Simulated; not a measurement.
# What HF and r²SCAN cost for BSnSiH6

BSnSiH6 (SMILES [BH3-][SiH+][SnH2]) has 9 atoms, and is taken here as neutral and with spin multiplicity 2. A run at the r²SCAN-D4/def2-SVP level (88 basis functions) finished in 3.6 s, on 2 threads of an Arm Neoverse V2. Every run below took under ten seconds.

Neighbour distances include: Sn–Si 2.63 Å, B–Si 2.00 Å, Sn–H 1.83 to 1.84 Å, Si–H 1.48 Å. Single points, run with an electronic-structure code. Settings: unrestricted. Each run used 2 threads of an Arm Neoverse V2.

| Method | Basis | Energy (hartree) | Wall time | Notes |
| --- | --- | --- | --- | --- |
| r²SCAN-D4 | def2-SVP (88 functions) | −532.02328 | 3.6 s | no search from other starts; core potential |
| HF | STO-3G (47 functions) | −6276.59260 | 1.6 s |  |

No cost ratio is given, since the runs differ in settings.

The r²SCAN-D4/def2-SVP run was launched with `dft run input.yaml --threads 2 --pin off --max-ram 4350MiB --events-out events.jsonl --progress --plain --runs-dir runs`.

Times are wall-clock times, each measured once on a host shared with other jobs, which makes it rough. The times of the program are those of a development build of December 2026. Unless noted, its times include a search for a lower state from other starts. The results hold for the settings shown, and need not be converged.
